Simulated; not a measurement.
# How long does CCSD(T) take for ZnSiH4O2?

ZnSiH4O2 (SMILES [OH][Zn][O][SiH3]) has 8 atoms, and is taken here as neutral and with spin multiplicity 1. A run at the CCSD(T)/def2-TZVPP level (224 basis functions) took 71 s, on 4 threads of an Arm Neoverse V2.

Neighbour distances: Zn–O 1.75 to 1.76 Å, Si–O 1.62 Å, Si–H 1.49 Å, O–H 0.96 Å. Single points, run with an electronic-structure code. Hardware for each run: 4 threads of an Arm Neoverse V2.

| Method | Basis | Energy (hartree) | Correlation energy (hartree) | HOMO–LUMO gap (eV) | Dipole (D) | Wall time | Notes |
| --- | --- | --- | --- | --- | --- | --- | --- |
| LDA | def2-TZVPP (224 functions) | −2216.74229 | – | 4.50 | – | 0.85 s |  |
| BLYP-D4 | def2-TZVPP (224 functions) | −2221.96461 | – | 4.50 | – | 1.3 s |  |
| B97M-V | def2-TZVPP (224 functions) | −2221.41707 | – | 5.03 | – | 5.5 s |  |
| r²SCAN-D4 | def2-TZVPP (224 functions) | −2221.78259 | – | 5.21 | 1.62 | 3.0 s | also forces |
| CAM-B3LYP-D4 | def2-TZVPP (224 functions) | −2221.97588 | – | 9.31 | – | 2.4 s |  |
| HSE06-D4 | def2-TZVPP (224 functions) | −2221.34612 | – | 6.21 | – | 2.1 s |  |
| PBE0-D4 | def2-TZVPP (224 functions) | −2221.36139 | – | 6.99 | – | 2.0 s |  |
| B2PLYP | def2-TZVPP (224 functions) | −2221.40316 | – | – | – | 3.4 s | 16 frozen orbitals |
| MP2 | def2-QZVPP (404 functions) | −2220.21278 | −1.20108 | – | – | 10 s | 16 frozen orbitals |
| RPA@PBE | def2-TZVPP (224 functions) | −2220.47939 | −1.61261 | – | – | 3.1 s | 16 frozen orbitals |
| CCSD(T) | def2-TZVPP (224 functions) | −2220.07449 | −1.12371 | – | – | 71 s | 16 frozen orbitals |

At the same numerical settings on the same kind of machine, B2PLYP/def2-TZVPP took about 2.6 times as long as BLYP-D4/def2-TZVPP, RPA@PBE/def2-TZVPP about 2.4 times and CCSD(T)/def2-TZVPP about 54 times. No ratio to BLYP-D4/def2-TZVPP is drawn for r²SCAN-D4/def2-TZVPP or MP2/def2-QZVPP, since the runs differ in settings.

The CCSD(T)/def2-TZVPP run was launched with `dft run in.yaml --threads 4 --pin off --events-out ev --progress --plain --max-ram 10444MiB`.

Times are wall-clock times, each measured once on a shared host, where other jobs can slow it. The program was a development build of December 2026, and later builds may differ in speed. Unless noted, its times include a search for a lower state from other starts. The results hold for the settings shown, and need not be converged.
